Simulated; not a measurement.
# The cost of calculations on C2H8BClSi

C2H8BClSi (SMILES BC[SiH](C)Cl) has 13 atoms, and is taken here as neutral and with spin multiplicity 1. A run at the CCSD(T)/def2-TZVPP level (289 basis functions) took 3.9 min, on 4 threads of an Arm Neoverse V1.

Neighbour distances include: Si–Cl 2.07 Å, Si–C 1.86 to 1.88 Å, B–C 1.54 Å, Si–H 1.48 Å. Single points, run with an electronic-structure code. Each one ran with 4 threads of an Arm Neoverse V1.

| Method | Basis | Energy (hartree) | Correlation energy (hartree) | HOMO–LUMO gap (eV) | Dipole (D) | Wall time | Notes |
| --- | --- | --- | --- | --- | --- | --- | --- |
| PBE-D4 | def2-TZVPP (289 functions) | −855.19061 | – | 4.96 | 2.55 | 3.5 s | also forces |
| r²SCAN-D4 | def2-TZVPP (289 functions) | −855.56504 | – | 5.64 | 2.58 | 6.5 s | also forces |
| B3LYP-D4 | def2-TZVPP (289 functions) | −855.75463 | – | 6.79 | 2.50 | 6.5 s | also forces |
| PBE0-D4 | def2-TZVPP (289 functions) | −855.28473 | – | 7.24 | – | 4.2 s |  |
| ωB97X-V | def2-TZVPP (289 functions) | −855.54977 | – | 11.77 | – | 10 s |  |
| B2PLYP | def2-TZVPP (289 functions) | −855.32991 | – | – | – | 7.5 s | 13 frozen orbitals |
| MP2 | def2-QZVPP (551 functions) | −854.48940 | −0.82513 | – | – | 31 s | 13 frozen orbitals |
| CCSD(T) | def2-TZVPP (289 functions) | −854.50388 | −0.86647 | – | – | 3.9 min | 13 frozen orbitals |

With matching settings and hardware, r²SCAN-D4/def2-TZVPP took about 1.9 times as long as PBE-D4/def2-TZVPP, and B3LYP-D4/def2-TZVPP about 1.9 times. No ratio to PBE-D4/def2-TZVPP is drawn for the other higher levels, since the runs differ in settings.

The CCSD(T)/def2-TZVPP run was launched with `dft run in.yaml --threads 4 --pin off --events-out ev --progress --plain --max-ram 10444MiB`.

Times are wall-clock times, each measured once on a host shared with other jobs, which makes it rough. The program was a development build of December 2026, and later builds may differ in speed. Unless noted, its times include a search for a lower state from other starts. The results hold for the settings shown, and need not be converged.
